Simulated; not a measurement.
# Timings for CH5AlBFOS: r²SCANh and B3LYP

CH5AlBFOS has 11 atoms, and is taken here with a charge of +1 and with spin multiplicity 2. A run at the B3LYP/cc-pVTZ level (258 basis functions) took 15 s, on 4 threads of an Intel Xeon Platinum 8375C (Ice Lake).

Neighbour distances include: Al–S 2.52 Å, C–S 1.88 Å, B–S 1.83 Å, Al–C 1.98 Å. Single point with forces, computed with an electronic-structure code. Settings: cc-pVTZ (258 functions); restricted open-shell. B3LYP took 15 s on 4 threads of an Intel Xeon Platinum 8375C (Ice Lake). Result: energy −881.51084 hartree.

Another geometry was used too. Neighbour distances include: Al–S 2.52 Å, C–S 1.85 Å, B–S 1.77 Å, Al–C 1.79 Å. The geometry need not be a minimum. Single point, computed with an electronic-structure code. Settings: cc-pVTZ-DK (258 functions); unrestricted. r²SCANh-D3(BJ)-ATM took 43 s on 4 threads of an Intel Xeon Platinum 8375C (Ice Lake). Result: energy −882.88168 hartree.

The B3LYP/cc-pVTZ run was launched with `dft run in.yaml --threads 4 --pin off --events-out ev --progress --plain --max-ram 10444MiB`.

Times are wall-clock times, each measured once on a host shared with other jobs, which makes it rough. The times of the program are those of a development build of December 2026. Unless noted, its times include a search for a lower state from other starts. The results hold for the settings shown, and need not be converged.
